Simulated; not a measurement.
# The cost of calculations on GaBr3

GaBr3 has 4 atoms, and is taken here with a charge of +1 and with spin multiplicity 2. A run at the CCSD(T)/def2-SVP level (128 basis functions) needed 70 s, on 4 threads of an Arm Neoverse V2, building on an earlier run. Every run below took under five minutes.

Neighbour distances: Ga–Br 2.28 Å. Single points, computed with an electronic-structure code. Settings: unrestricted; no search from other starts. Each run used 4 threads of an Arm Neoverse V2.

| Method | Basis | Energy (hartree) | Correlation energy (hartree) | Wall time | Notes |
| --- | --- | --- | --- | --- | --- |
| PBE-D4 | def2-TZVP (192 functions) | −9645.68391 | – | 3.5 s | started from an earlier run |
| r²SCAN-D4 | def2-TZVP (192 functions) | −9647.06815 | – | 9.0 s | started from an earlier run |
| PBE0-D4 | def2-TZVP (192 functions) | −9645.97175 | – | 10 s |  |
| CCSD(T) | def2-SVP (128 functions) | −9639.99981 | −0.88790 | 70 s | 36 frozen orbitals; started from an earlier run |

No ratio to PBE-D4/def2-TZVP is drawn for r²SCAN-D4/def2-TZVP, PBE0-D4/def2-TZVP or CCSD(T)/def2-SVP, because of different settings or a start from an earlier run.

The CCSD(T)/def2-SVP run was launched with `dft run in.yaml --threads 4 --pin off --events-out ev --progress --plain --max-ram 4787MiB`.

Each time is the wall time of a single run on a host shared with other jobs, which makes it rough. The times of the program are those of a development build of December 2026. The results hold for the settings shown, and need not be converged.
